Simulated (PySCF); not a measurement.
# C8H19OP at 2 levels of theory: results, times and hardware

C8H19OP (SMILES CC(C)(C)[PH](=O)C(C)(C)C) has 29 atoms, and is taken here as neutral and with spin multiplicity 1. An NMR calculation at the PBE0/pcSseg-1 level (272 basis functions) took 79 s in PySCF, on 1 thread of an Arm Neoverse V1.

Neighbour distances include: P–O 1.50 Å, C–P 1.86 Å, C–C 1.52 to 1.53 Å, P–H 1.44 Å. NMR calculations, run with PySCF 2.14.0 (with in-house routines). Settings: pcSseg-1 (272 functions); density fitting. Each run used 1 thread of an Arm Neoverse V1.
- PBE0 (also field gradients): 79 s; mean C shielding 155.5 ppm, mean H shielding 29.85 ppm, HOMO–LUMO gap 8.10 eV
- ωB97X-D: 98 s; mean C shielding 155.7 ppm, mean H shielding 29.97 ppm, HOMO–LUMO gap 11.71 eV

No ratio is drawn from the two times, since the runs differ in settings.

Times are wall-clock times, each measured once on a host shared with other jobs, which makes it rough. The results hold for the settings shown, and need not be converged.
